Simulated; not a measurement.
# Timings for Li3I3: PBE, CCSD(T) and more

Li3I3 has 6 atoms, and is taken here with a charge of +1 and with spin multiplicity 2. A run at the CCSD(T)/def2-SVP level (105 basis functions) took 76 s, on 4 threads of an Arm Neoverse V1, building on an earlier run. Every run below took under five minutes.

Neighbour distances: Li–I 2.56 Å. Single points, computed with an electronic-structure code. Settings: unrestricted; no search from other starts; core potential; started from an earlier run. Each one ran with 4 threads of an Arm Neoverse V1.
- PBE-D4 (def2-TZVP, 192 functions): 4.8 s; energy −915.60464 hartree
- r²SCAN-D4 (def2-TZVP, 192 functions): 10 s; energy −916.04267 hartree
- PBE0-D4 (def2-TZVP, 192 functions): 11 s; energy −915.68547 hartree
- CCSD(T) (def2-SVP, 105 functions; 12 frozen orbitals): 76 s; energy −912.72593 hartree, correlation energy −0.39511 hartree

No ratio to PBE-D4/def2-TZVP is drawn for r²SCAN-D4/def2-TZVP, PBE0-D4/def2-TZVP or CCSD(T)/def2-SVP, because of different settings or a start from an earlier run.

The CCSD(T)/def2-SVP run was launched with `dft run in.yaml --threads 4 --pin off --events-out ev --progress --plain --max-ram 3916MiB`.

Each time is the wall time of a single run on a shared host, where other jobs can slow it. The times of the program are those of a development build of December 2026. The results hold for the settings shown, and need not be converged.
